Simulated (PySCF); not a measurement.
# The cost of calculations on C4H6O

C4H6O has 11 atoms, and is taken here with a charge of +1 and with spin multiplicity 2. A run at the PBE0-D3(BJ)/def2-TZVP level (191 basis functions) finished in 2.9 min in PySCF, on 1 thread of an Intel Xeon at 2.5 GHz. Every run below took under five minutes.

Neighbour distances: C–O 1.40 Å, C–C 1.30 to 1.52 Å, O–H 0.96 Å, C–H 1.09 to 1.11 Å. Single points, run with PySCF 2.14.0 (with in-house routines). Settings: unrestricted; density fitting. Each run used 1 thread of an Intel Xeon at 2.5 GHz.

| Method | Basis | Energy (hartree) | Wall time |
| --- | --- | --- | --- |
| BLYP-D3(BJ) | aug-pcseg-1 (169 functions) | −230.71090 | 2.1 min |
| M06-2X | def2-SV(P) (82 functions) | −230.49328 | 94 s |
| PBE0-D3(BJ) | def2-TZVP (191 functions) | −230.62579 | 2.9 min |

No ratio to BLYP-D3(BJ)/aug-pcseg-1 is drawn for M06-2X/def2-SV(P) or PBE0-D3(BJ)/def2-TZVP, since the runs differ in settings.

Each time is the wall time of a single run on a shared host, where other jobs can slow it. The results hold for the settings shown, and need not be converged.
